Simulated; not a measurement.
# How long does CCSD(T) take for CCl3F?

CCl3F (SMILES F[Cl+][C-](Cl)Cl) has 5 atoms, and is taken here as neutral and with spin multiplicity 1. A run at the CCSD(T)/def2-SVP level (82 basis functions) needed 7.5 s, on 1 thread of an Arm Neoverse V1.

Neighbour distances: Cl–F 1.90 Å, C–Cl 1.63 to 1.73 Å. Single points, run with an electronic-structure code. Each run used 1 thread of an Arm Neoverse V1.

| Method | Basis | Energy (hartree) | Correlation energy (hartree) | Wall time | Notes |
| --- | --- | --- | --- | --- | --- |
| MP2 | def2-TZVPP (188 functions) | −1516.72447 | −1.02894 | 7.5 s | 17 frozen orbitals |
| CCSD(T) | def2-SVP (82 functions) | −1515.85198 | −0.82890 | 7.5 s | 17 frozen orbitals |

No ratio is drawn from the two times, since the runs differ in settings.

The CCSD(T)/def2-SVP run was launched with `dft run input.yaml --threads 1 --pin off --max-ram 2610MiB --events-out events.jsonl --progress --plain --runs-dir runs`.

Times are wall-clock times, each measured once on a host shared with other jobs, which makes it rough. The times of the program are those of a development build of December 2026. Unless noted, its times include a search for a lower state from other starts. Results belong to these settings; their convergence is not shown here.
